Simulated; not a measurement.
C2H6FNSi: results and run times by method

C2H6FNSi has 11 atoms, and is taken here with a charge of −1 and with spin multiplicity 2. A run at the B3LYP5/6-31++G** level (130 basis functions) took 16 s, on 4 threads of an Arm Neoverse V2. Every run below took under a minute.

Neighbour distances include: Si–F 1.61 Å, Si–N 1.72 Å, Si–C 1.85 Å, C–N 1.26 Å. Single point with forces, run with an electronic-structure code. Settings: 6-31++G** (130 functions); unrestricted. B3LYP5 took 16 s on 4 threads of an Arm Neoverse V2. Result: energy −523.80466 hartree.

Another geometry was used too. Neighbour distances include: Si–F 1.59 Å, Si–N 1.72 Å, Si–C 1.88 Å, C–N 1.23 Å. The geometry need not be a minimum. Single point, computed with an electronic-structure code. Settings: def2-mTZVP (116 functions); unrestricted. wPBEh took 3.4 s on 4 threads of an Arm Neoverse V2. Result: energy −523.66904 hartree.

The B3LYP5/6-31++G** run was launched with:
    dft run in.yaml --threads 4 --pin off --events-out ev --progress --plain --max-ram 10444MiB

Times are wall-clock times, each measured once on a shared host, where other jobs can slow it. The times of the program are those of a development build of December 2026. Unless noted, its times include a search for a lower state from other starts. Results belong to these settings; their convergence is not shown here.
